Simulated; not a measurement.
# How long does r²SCAN take for CH2AlB?

CH2AlB has 5 atoms, and is taken here as neutral and with spin multiplicity 1. A run at the r²SCAN-D4/def2-SVP level (56 basis functions) needed 1.3 s, on 1 thread of an Intel Xeon Platinum 8259CL (Cascade Lake). Every run below took under ten seconds.

Neighbour distances: Al–C 1.89 Å, B–C 1.43 Å, B–H 1.17 to 1.18 Å. Single points, run with an electronic-structure code. Hardware for each run: 1 thread of an Intel Xeon Platinum 8259CL (Cascade Lake).

| Method | Basis | Energy (hartree) | Wall time | Notes |
| --- | --- | --- | --- | --- |
| r²SCAN-D4 | def2-SVP (56 functions) | −306.23465 | 1.3 s | no search from other starts |
| HF | STO-3G (21 functions) | −301.77486 | 0.16 s |  |

No cost ratio is given, since the runs differ in settings.

The r²SCAN-D4/def2-SVP run was launched with `dft run input.yaml --threads 1 --pin off --max-ram 2610MiB --events-out events.jsonl --progress --plain --runs-dir runs`.

Times are wall-clock times, each measured once on a shared host, where other jobs can slow it. The program was a development build of December 2026, and later builds may differ in speed. Unless noted, its times include a search for a lower state from other starts. The results hold for the settings shown, and need not be converged.
